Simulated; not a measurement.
# What HF and r²SCAN cost for NaBNH3O

NaBNH3O has 7 atoms, and is taken here as neutral and with spin multiplicity 1. A run at the r²SCAN-D4/def2-SVP level (72 basis functions) took 5.7 s, on 1 thread of an AMD EPYC (Zen 3). Every run below took under ten seconds.

Neighbour distances include: Na–O 2.12 Å, B–O 1.20 Å, B–N 1.37 Å, Na–H 1.58 Å. Single points, computed with an electronic-structure code. Hardware for each run: 1 thread of an AMD EPYC (Zen 3).

| Method | Basis | Energy (hartree) | Wall time | Notes |
| --- | --- | --- | --- | --- |
| r²SCAN-D4 | def2-SVP (72 functions) | −318.66857 | 5.7 s | no search from other starts |
| HF | STO-3G (27 functions) | −313.52725 | 1.0 s |  |

No cost ratio is given, since the runs differ in settings. A busy host probably lengthened the run of r²SCAN-D4/def2-SVP.

The r²SCAN-D4/def2-SVP run was launched with `dft run input.yaml --threads 1 --pin off --max-ram 2610MiB --events-out events.jsonl --progress --plain --runs-dir runs`.

Each time is the wall time of a single run on a shared host, where other jobs can slow it. The program was a development build of December 2026, and later builds may differ in speed. Unless noted, its times include a search for a lower state from other starts. The results hold for the settings shown, and need not be converged.
